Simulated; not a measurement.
# How long does r²SCAN take for RbMnF3?

The system is a crystal of composition RbMnF3. A relaxation of cell and atoms at the r²SCAN level (5 atoms, 6×6×6 k mesh) finished in 52 s, on 1 thread of an Arm Neoverse V1. Every run below took under five minutes.

Starting cell: 5 atoms, space group Pm-3m, edges of 4.232 Å, angles of 90°, 15.16 Å³ per atom. Relaxations of cell and atoms, run with an electronic-structure code. Settings: a 6×6×6 k mesh; spin-polarised.

| Method | Basis | Relaxed volume (Å³/atom) | Gap (eV) | Net moment (μB) | Wall time | Hardware | Notes |
| --- | --- | --- | --- | --- | --- | --- | --- |
| PBE | PAW, 420 eV | 15.91 | 1.63 | 5.00 | 65 s | 1 thread, Intel Xeon Platinum 8259CL (Cascade Lake) | also populations |
| PBEsol | PAW, 420 eV | 15.07 | 1.37 | 5.00 | 15 s | 1 thread, Intel Xeon at 2.3 GHz |  |
| r²SCAN | PAW, 500 eV | 15.18 | 2.39 | 5.00 | 52 s | 1 thread, Arm Neoverse V1 | also populations |

No ratio to PBE is drawn for r²SCAN, since the runs differ in hardware and settings.

The r²SCAN run was launched with `dft run input.yaml --threads 1 --pin off --max-ram 2560MiB --backend cpu --events-out ev --progress --plain --runs-dir out`.

Each time is the wall time of a single run on a shared host, where other jobs can slow it. The program was a development build of December 2026, and later builds may differ in speed. With spin, its times can include a search for a lower state. Gaps are read on the k mesh, which can miss the band edges. Some runs may not have reached the lowest state. Results belong to these settings; their convergence is not shown here.
